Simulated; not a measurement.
# The cost of calculations on Al2Te5

The system is a crystal of composition Al2Te5. A run at the HSE06 level (7 atoms, 4×4×2 k mesh) needed 3.5 min, on 4 threads of an Arm Neoverse V1. Every run below took under ten minutes.

Cell: 7 atoms, space group C2/m, edges of 7.155, 7.155 and 9.923 Å, angles of 124.9°, 124.9° and 33.9°, 32.45 Å³ per atom. Single points with forces, stress, bands on a path and fields on a grid, run with an electronic-structure code. Settings: no spin polarisation. Hardware for each run: 4 threads of an Arm Neoverse V1.
- PBE (plane waves to 420 eV with PAW; 6×6×4 mesh): 17 s; gap 0.90 eV, pressure 1.4 GPa, largest force 0.158 eV/Å
- r²SCAN (plane waves to 500 eV with PAW; 6×6×4 mesh): 25 s; gap 1.18 eV, pressure 0.7 GPa, largest force 0.050 eV/Å
- HSE06 (plane waves to 420 eV with PAW; 4×4×2 mesh): 3.5 min; gap 1.55 eV, pressure 0.1 GPa, largest force 0.204 eV/Å
- PBE0 (plane waves to 420 eV with PAW; 4×4×2 mesh): 3.5 min; gap 2.21 eV, pressure 0.0 GPa, largest force 0.213 eV/Å

No ratio to PBE is drawn for r²SCAN, HSE06 or PBE0, since the runs differ in settings.

Starting cell: 7 atoms, space group C2/m, edges of 7.349, 7.349 and 10.251 Å, angles of 125.6°, 125.6° and 33.1°, 34.33 Å³ per atom. Relaxations of cell and atoms, computed with an electronic-structure code. Settings: an 8×8×4 k mesh; no spin polarisation.
- PBE (plane waves to 420 eV with PAW): 7.0 min on 1 thread of an Arm Neoverse V1; relaxed volume 36.81 Å³/atom, gap 1.05 eV
- r²SCAN (plane waves to 500 eV with PAW): 1.8 min on 4 threads of an Intel Xeon 6975P-C (Granite Rapids); relaxed volume 34.52 Å³/atom, gap 1.28 eV

No ratio is drawn from the two times, since the runs differ in hardware and settings.

The HSE06 run was launched with `dft run input.yaml --threads 4 --pin off --max-ram 5529MiB --backend cpu --events-out ev --progress --plain --runs-dir out`.

Each time is the wall time of a single run on a host shared with other jobs, which makes it rough. The program was a development build of December 2026, and later builds may differ in speed. Gaps are read on the k mesh, which can miss the band edges. Results belong to these settings; their convergence is not shown here.
